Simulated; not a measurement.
# The cost of calculations on Sn3Ge5

Sn3Ge5 has 8 atoms, and is taken here with a charge of +1 and with spin multiplicity 2. A run at the PBE0-D4/def2-SVP level (238 basis functions) took 47 s, on 4 threads of an Arm Neoverse V1. Every run below took under a minute.

Neighbour distances: Sn–Sn 3.19 Å, Sn–Ge 2.73 to 3.03 Å, Ge–Ge 2.46 to 2.84 Å. Single points, run with an electronic-structure code. Settings: def2-SVP (238 functions); unrestricted; no search from other starts; core potential. Each run used 4 threads of an Arm Neoverse V1.
- PBE-D4 (started from an earlier run): 17 s; energy −11025.10486 hartree
- r²SCAN-D4 (started from an earlier run): 39 s; energy −11026.83207 hartree
- PBE0-D4: 47 s; energy −11025.35193 hartree

No ratio to PBE-D4 is drawn for r²SCAN-D4 or PBE0-D4, because of different settings or a start from an earlier run.

The PBE0-D4 run was launched with `dft run in.yaml --threads 4 --pin off --events-out ev --progress --plain --max-ram 6963MiB`.

Each time is the wall time of a single run on a shared host, where other jobs can slow it. The program was a development build of December 2026, and later builds may differ in speed. Results belong to these settings; their convergence is not shown here.
